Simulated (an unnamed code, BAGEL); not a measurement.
Timings for CH5OSSi: r²SCAN, B3LYP and more

CH5OSSi has 9 atoms, and is taken here with a charge of +1 and with spin multiplicity 1. A run at the B3LYP/def2-SVP level (89 basis functions) finished in 11 s in BAGEL, on 1 thread of an AMD EPYC 7B13 (Zen 3).

Neighbour distances include: Si–S 2.13 Å, Si–O 1.64 Å, C–O 1.41 Å, S–H 1.34 Å. Single points, run with BAGEL 1.2.2. Settings: def2-SVP (89 functions); density fitting with qzvpp-jkfit. Hardware for each run: 1 thread of an AMD EPYC 7B13 (Zen 3).

Method  Energy (hartree)  HOMO–LUMO gap (eV)  Wall time
HF      −801.52729        9.43                1.9 s
B3LYP   −803.47144        3.16                11 s
PBE0    −803.04023        3.61                11 s

No ratio to HF is drawn for B3LYP or PBE0, because of a very short run.

Another geometry was used too. Neighbour distances include: Si–S 2.08 Å, Si–O 1.56 Å, C–O 1.42 Å, S–H 1.34 Å. Single point, computed with the unnamed code. Settings: def2-SVP (89 functions); no search from other starts. r²SCAN-D4 took 3.9 s on 1 thread of an Arm Neoverse N1. Result: energy −803.35694 hartree.

The B3LYP run was launched with:
    BAGEL_NUM_THREADS=1 BAGEL calc.json > calc.out

Each time is the wall time of a single run on a host shared with other jobs, which makes it rough. The times of the unnamed code are those of a development build of December 2026. The results hold for the settings shown, and need not be converged.
